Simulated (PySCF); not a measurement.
Timings for CH2BF3NP: KT3, PBE0 and more

CH2BF3NP (SMILES N#C[BH2-][P+](F)(F)F) has 9 atoms, and is taken here as neutral and with spin multiplicity 1. A TDDFT calculation at the PBE0/def2-SVPD level (169 basis functions) needed 15 s in PySCF, on 1 thread of an Arm Neoverse V2. Every run below took under a minute.

Neighbour distances include: P–F 1.57 to 1.59 Å, B–P 1.88 Å, C–N 1.15 Å, B–C 1.55 Å. TDDFT calculations with polarisability, run with PySCF 2.14.0 (with in-house routines). Settings: density fitting. Each one ran with 1 thread of an Arm Neoverse V2.

Method  Basis                      Lowest singlet excitation (eV)  HOMO–LUMO gap (eV)  Wall time  Notes
KT3     def2-SVPD (169 functions)  5.41                            5.35                16 s       1 singlet and 2 triplets; Tamm–Dancoff
B97-2   IGLO-II (179 functions)    6.04                            7.39                13 s       6 singlets and 5 triplets; Tamm–Dancoff
PBE0    def2-SVPD (169 functions)  6.05                            7.67                15 s       6 singlets and 2 triplets

No ratio to KT3/def2-SVPD is drawn for B97-2/IGLO-II or PBE0/def2-SVPD, since the runs differ in settings.

Times are wall-clock times, each measured once on a host shared with other jobs, which makes it rough. The results hold for the settings shown, and need not be converged.
